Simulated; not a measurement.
Timings for C5H5NO2: r²SCAN, CCSD(T) and more

C5H5NO2 (SMILES Cc1coc(C=O)n1) has 13 atoms, and is taken here as neutral and with spin multiplicity 1. A run at the CCSD(T)/def2-SVP level (137 basis functions) needed 70 s, on 2 threads of an Intel Xeon at 2.5 GHz (Skylake/Cascade Lake).

Neighbour distances: C–O 1.20 to 1.35 Å, C–N 1.30 to 1.37 Å, C–C 1.37 to 1.49 Å, C–H 1.09 to 1.12 Å. Single points, computed with an electronic-structure code. Each run used 2 threads of an Intel Xeon at 2.5 GHz (Skylake/Cascade Lake).

Method   Basis                       Energy (hartree)  Correlation energy (hartree)  Wall time  Notes
MP2      def2-TZVPP (318 functions)  −398.00005        −1.44775                      38 s       8 frozen orbitals
CCSD(T)  def2-SVP (137 functions)    −397.35050        −1.25683                      70 s       8 frozen orbitals

No cost ratio is given, since the runs differ in settings.

Another geometry was used too. Neighbour distances: C–O 1.20 to 1.35 Å, C–N 1.31 to 1.36 Å, C–C 1.37 to 1.48 Å, C–H 1.07 to 1.10 Å. Single point, computed with an electronic-structure code. Settings: def2-SVP (137 functions); no search from other starts. r²SCAN-D4 took 5.1 s on 2 threads of an Intel Xeon at 2.5 GHz (Skylake/Cascade Lake). Result: energy −398.20640 hartree, HOMO–LUMO gap 3.46 eV.

The CCSD(T)/def2-SVP run was launched with:
    dft run input.yaml --threads 2 --pin off --max-ram 5220MiB --events-out events.jsonl --progress --plain --runs-dir runs

Each time is the wall time of a single run on a shared host, where other jobs can slow it. The times of the program are those of a development build of December 2026. Unless noted, its times include a search for a lower state from other starts. Results belong to these settings; their convergence is not shown here.
